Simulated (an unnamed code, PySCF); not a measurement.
# The cost of calculations on C5H3FO

C5H3FO (SMILES C=C(F)C#CC=O) has 10 atoms, and is taken here as neutral and with spin multiplicity 1.

Neighbour distances: C–F 1.35 Å, C–O 1.20 Å, C–C 1.21 to 1.43 Å, C–H 1.07 to 1.11 Å. Single points, run with the unnamed code. Each run used 2 threads of an Intel Xeon at 2.7 GHz.
- r²SCAN-D4 (def2-SVP, 113 functions; no search from other starts): 1.6 s; energy −366.81644 hartree
- HF (STO-3G, 38 functions): 0.24 s; energy −360.48449 hartree

No ratio is drawn from the two times, since the runs differ in settings.

Neighbour distances: C–F 1.35 Å, C–O 1.20 Å, C–C 1.21 to 1.43 Å, C–H 1.07 to 1.11 Å. NMR calculation with field gradients, computed with PySCF 2.14.0 (with in-house routines). Settings: pcSseg-1 (134 functions); density fitting; PBE0. Result: mean C shielding 57.7 ppm, mean H shielding 24.60 ppm, HOMO–LUMO gap 5.21 eV.

The r²SCAN-D4/def2-SVP run was launched with `dft run input.yaml --threads 2 --pin off --max-ram 4350MiB --events-out events.jsonl --progress --plain --runs-dir runs`.

Times are wall-clock times, each measured once on a host shared with other jobs, which makes it rough. The unnamed code was a development build of December 2026, and later builds may differ in speed. Unless noted, its times include a search for a lower state from other starts. Results belong to these settings; their convergence is not shown here.
